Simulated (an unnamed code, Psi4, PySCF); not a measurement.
# The cost of calculations on C3H2N2

C3H2N2 (SMILES N#CCC#N) has 7 atoms, and is taken here as neutral and with spin multiplicity 1. A run at the CCSD(T)/cc-pVDZ level (80 basis functions) finished in 19 s in the unnamed code, on 1 thread of an Arm Neoverse V1.

Neighbour distances: C–N 1.15 Å, C–C 1.46 Å, C–H 1.09 Å. Single points, run with the unnamed code. Settings: cc-pVDZ (80 functions). Each run used 1 thread of an Arm Neoverse V1.

| Method | Energy (hartree) | Correlation energy (hartree) | HOMO–LUMO gap (eV) | Wall time | Notes |
| --- | --- | --- | --- | --- | --- |
| BLYP | −224.92627 | – | 7.21 | 5.1 s |  |
| PBE | −224.71948 | – | 7.24 | 5.1 s |  |
| r²SCAN | −224.86266 | – | 7.77 | 11 s |  |
| HF | −223.66126 | – | 16.70 | 2.1 s |  |
| HSE06 | −224.71508 | – | 8.93 | 6.6 s |  |
| PBE0 | −224.72649 | – | 9.73 | 6.3 s |  |
| ωB97M-V | −224.92459 | – | 14.25 | 53 s |  |
| PBE-QIDH | −224.64214 | – | – | 8.7 s | 5 frozen orbitals |
| MP2 | −224.34733 | −0.68608 | – | 2.6 s | 5 frozen orbitals |
| RPA@PBE | −224.65943 | −1.03446 | – | 9.0 s | 5 frozen orbitals |
| CCSD(T) | −224.39624 | −0.73499 | – | 19 s | 5 frozen orbitals |

At the same numerical settings on the same kind of machine, PBE-QIDH took about 1.7 times as long as PBE, MP2 about 0.51 times and RPA@PBE about 1.8 times. A ratio under one can come from fewer iterations or a quieter host. No ratio to PBE is drawn for r²SCAN or CCSD(T), since the runs differ in settings. MP2 gives 93 % of the correlation energy of CCSD(T).

The geometry is the same as above. Single points, run with Psi4 1.11. Settings: cc-pVDZ (80 functions).

| Method | Energy (hartree) | Correlation energy (hartree) | HOMO–LUMO gap (eV) | Dipole (D) | Notes |
| --- | --- | --- | --- | --- | --- |
| PBE | −224.71948 | – | 7.24 | 3.53 | also forces |
| r²SCAN | −224.86266 | – | 7.77 | 3.68 | also forces |
| HF | −223.66126 | – | 16.70 | 3.94 |  |
| ωB97M-V | −224.92459 | – | 14.25 | 3.62 |  |
| DSD-PBEP86 | −224.54028 | – | – | – | 5 frozen orbitals; density fitting for correlation |
| MP2 | −224.34733 | −0.68608 | – | – | 5 frozen orbitals |
| MP3 | −224.35322 | −0.69197 | – | – | 5 frozen orbitals |
| CCSD(T) | −224.39624 | −0.73499 | – | – | 5 frozen orbitals |

MP2 gives 93 % of the correlation energy of CCSD(T).

Neighbour distances at the start: C–N 1.17 Å, C–C 1.47 Å, C–H 1.11 Å. Geometry optimisations, computed with the unnamed code.

| Method | Basis | Energy (hartree) | Dipole (D) | Wall time | Hardware | Notes |
| --- | --- | --- | --- | --- | --- | --- |
| PBE-D4 | def2-SVP (80 functions) | −224.54304 | 3.58 | 4.1 s | 2 threads, Intel Xeon Platinum 8488C (Sapphire Rapids) |  |
| r²SCAN-D4 | def2-TZVPP (183 functions) | −224.93350 | 3.89 | 7.9 s | 4 threads, Intel Xeon 6975P-C (Granite Rapids) |  |
| B3LYP-D4 | def2-TZVPP (183 functions) | −225.07532 | 3.86 | 6.5 s | 4 threads, Intel Xeon 6975P-C (Granite Rapids) |  |
| B2PLYP | def2-TZVPP (183 functions) | −224.89460 | – | 2.9 min | 4 threads, Intel Xeon at 2.5 GHz (Skylake/Cascade Lake) | 5 frozen orbitals |

No ratio to PBE-D4/def2-SVP is drawn for r²SCAN-D4/def2-TZVPP, B3LYP-D4/def2-TZVPP or B2PLYP/def2-TZVPP, since the runs differ in hardware and settings.

Another geometry was used too. Neighbour distances: C–N 1.16 Å, C–C 1.46 Å, C–H 1.10 Å. Single points, run with PySCF 2.14.0 (with in-house routines). Settings: def2-TZVP (167 functions); density fitting.

| Method | Energy (hartree) | HOMO–LUMO gap (eV) | Dipole (D) |
| --- | --- | --- | --- |
| LDA | −223.12053 | 7.00 | 3.88 |
| r²SCAN-D3(BJ) | −224.93285 | 7.57 | 3.87 |
| HF | −223.72256 | 15.70 | 4.09 |
| PBE0-D3(BJ) | −224.79685 | 9.50 | 3.86 |

No ratio to LDA is drawn for r²SCAN-D3(BJ) or PBE0-D3(BJ), because of different hardware or settings or possibly different loads on the hosts.

The CCSD(T)/cc-pVDZ (unnamed code) run was launched with `dft run run.yaml --threads 1 --pin off --max-ram 3480MiB --events-out events.jsonl --progress --plain --runs-dir runs`.

Times are wall-clock times, each measured once on a host shared with other jobs, which makes it rough. The times of the unnamed code are those of a development build of December 2026. Unless noted, its times include a search for a lower state from other starts. Results belong to these settings; their convergence is not shown here.
